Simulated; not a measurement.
# The cost of calculations on ZnSnN2

The system is a periodic cell of composition ZnSnN2. A run at the HSE06 level (32 atoms, 2×2×2 k mesh) finished in 5.3 min, on 8 threads of an Intel Xeon 6975P-C (Granite Rapids). Every run below took under ten minutes.

Cell: 32 atoms, space group P1, edges of 11.626, 6.797 and 5.494 Å, angles of 90°, 89.9° and 90.2°, 13.57 Å³ per atom. Single points, computed with an electronic-structure code. Settings: plane waves to 420 eV with PAW; no spin polarisation. Each one ran with 8 threads of an Intel Xeon 6975P-C (Granite Rapids).
- PBE (3×5×6 mesh): 36 s; no gap
- HSE06 (2×2×2 mesh; also analysis of states): 5.3 min; gap 0.01 eV

No cost ratio is given, since the runs differ in settings.

The HSE06 run was launched with `dft run input.yaml --threads 8 --pin off --max-ram 32768MiB --backend cpu --events-out ev --progress --plain --runs-dir out`.

Times are wall-clock times, each measured once on a shared host, where other jobs can slow it. The times of the program are those of a development build of December 2026. Gaps are read on the k mesh, which can miss the band edges. Results belong to these settings; their convergence is not shown here.
